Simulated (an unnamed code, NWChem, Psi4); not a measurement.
# Timings for ZnH2O2: PBE, CCSD(T) and more

ZnH2O2 has 5 atoms, and is taken here as neutral and with spin multiplicity 1. A run at the CCSD(T)/def2-TZVPD level (149 basis functions) needed 18 s in the unnamed code, on 4 threads of an Arm Neoverse V1, building on an earlier run.

Neighbour distances: Zn–O 1.78 Å, O–H 0.97 Å. Single points, computed with the unnamed code. Settings: no search from other starts; started from an earlier run. Each run used 4 threads of an Arm Neoverse V1.

| Method | Basis | Energy (hartree) | Correlation energy (hartree) | HOMO–LUMO gap (eV) | Wall time | Notes |
| --- | --- | --- | --- | --- | --- | --- |
| PBE-D4 | def2-TZVP (122 functions) | −1930.72825 | – | 4.71 | 0.91 s |  |
| revPBE-D4 | def2-TZVP (122 functions) | −1930.98776 | – | 4.72 | 0.96 s |  |
| r²SCAN-D4 | def2-TZVP (122 functions) | −1931.06234 | – | 5.36 | 1.9 s |  |
| HF | def2-TZVP (122 functions) | −1928.78493 | – | 14.05 | 0.66 s |  |
| r²SCAN0-D4 | def2-TZVP (122 functions) | −1930.99569 | – | 7.70 | 2.1 s |  |
| r²SCANh-D4 | def2-TZVP (122 functions) | −1931.03491 | – | 6.31 | 2.0 s |  |
| ωB97M-V | def2-TZVP (122 functions) | −1931.00522 | – | 11.36 | 3.4 s |  |
| PBE-QIDH | def2-TZVP (122 functions) | −1930.44116 | – | – | 2.4 s | 11 frozen orbitals |
| MP2 | def2-TZVP (122 functions) | −1929.70126 | −0.91630 | – | 1.1 s | 11 frozen orbitals |
| RPA@PBE | def2-TZVP (122 functions) | −1929.98248 | −1.26432 | – | 1.9 s | 11 frozen orbitals |
| CCSD(T) | def2-TZVPD (149 functions) | −1929.70084 | −0.91244 | – | 18 s | 11 frozen orbitals |

No ratio to PBE-D4/def2-TZVP is drawn for the higher levels, because of different settings or a start from an earlier run.

Another geometry was used too. Neighbour distances: Zn–O 1.77 Å, O–H 0.96 Å. Single points, computed with Psi4 1.11.

| Method | Basis | Energy (hartree) | Correlation energy (hartree) | HOMO–LUMO gap (eV) | Dipole (D) | Notes |
| --- | --- | --- | --- | --- | --- | --- |
| revPBE | def2-SVPD (96 functions) | −1930.56254 | – | 4.82 | 1.75 |  |
| TPSS | def2-SVPD (96 functions) | −1930.75768 | – | 5.06 | 1.77 |  |
| PBE0 | def2-SVPD (96 functions) | −1930.32413 | – | 7.30 | 1.89 |  |
| MP2 | aug-cc-pwCVTZ (291 functions) | −1929.92434 | −1.09335 | – | – | 11 frozen orbitals; density fitting; density fitting for correlation |

The geometry is the same as just above. Single points, computed with NWChem 7.3.0.

| Method | Basis | Energy (hartree) | Correlation energy (hartree) | Notes |
| --- | --- | --- | --- | --- |
| PBE-D2 | 3-21G | −1920.94953 | – |  |
| r²SCAN-D3(BJ) | 3-21G | −1921.21852 | – |  |
| B3LYP-D3(BJ) | pcseg-1 | −1930.89899 | – |  |
| MP2 | 6-31G* (66 functions) | −1929.06879 | −0.67335 | 7 frozen orbitals |

No ratio to PBE-D2/3-21G is drawn for r²SCAN-D3(BJ)/3-21G, B3LYP-D3(BJ)/pcseg-1 or MP2/6-31G*, since the runs differ in hardware or settings.

The CCSD(T)/def2-TZVPD run was launched with `dft run in.yaml --threads 4 --pin off --events-out ev --progress --plain --max-ram 3916MiB`.

Each time is the wall time of a single run on a host shared with other jobs, which makes it rough. The times of the unnamed code are those of a development build of December 2026. The results hold for the settings shown, and need not be converged.
